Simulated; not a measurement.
# CH10AsSi2 at 3 levels of theory: results, times and hardware

CH10AsSi2 (SMILES C[AsH+]([SiH3])[SiH3]) has 14 atoms, and is taken here with a charge of +1 and with spin multiplicity 1. A run at the CCSD(T)/def2-SVP level (132 basis functions) finished in 8.4 s, on 2 threads of an AMD EPYC 9R45 (Zen 5).

Neighbour distances include: Si–As 2.39 Å, C–As 1.93 Å, As–H 1.50 Å, Si–H 1.48 Å. Single points, run with an electronic-structure code. Each run used 2 threads of an AMD EPYC 9R45 (Zen 5).
- MP2 (def2-TZVPP, 303 functions; 20 frozen orbitals): 4.8 s; energy −2856.27389 hartree, correlation energy −0.70050 hartree
- CCSD(T) (def2-SVP, 132 functions; 20 frozen orbitals): 8.4 s; energy −2855.70915 hartree, correlation energy −0.66964 hartree

No cost ratio is given, since the runs differ in settings.

Another geometry was used too. Neighbour distances include: Si–As 2.39 Å, C–As 1.95 Å, As–H 1.48 Å, Si–H 1.46 to 1.47 Å. Single point, computed with an electronic-structure code. Settings: def2-SVP (132 functions); no search from other starts. r²SCAN-D4 took 1.1 s on 2 threads of an AMD EPYC 9R45 (Zen 5). Result: energy −2858.14722 hartree.

The CCSD(T)/def2-SVP run was launched with `dft run input.yaml --threads 2 --pin off --max-ram 4350MiB --events-out events.jsonl --progress --plain --runs-dir runs`.

Each time is the wall time of a single run on a shared host, where other jobs can slow it. The times of the program are those of a development build of December 2026. Unless noted, its times include a search for a lower state from other starts. The results hold for the settings shown, and need not be converged.
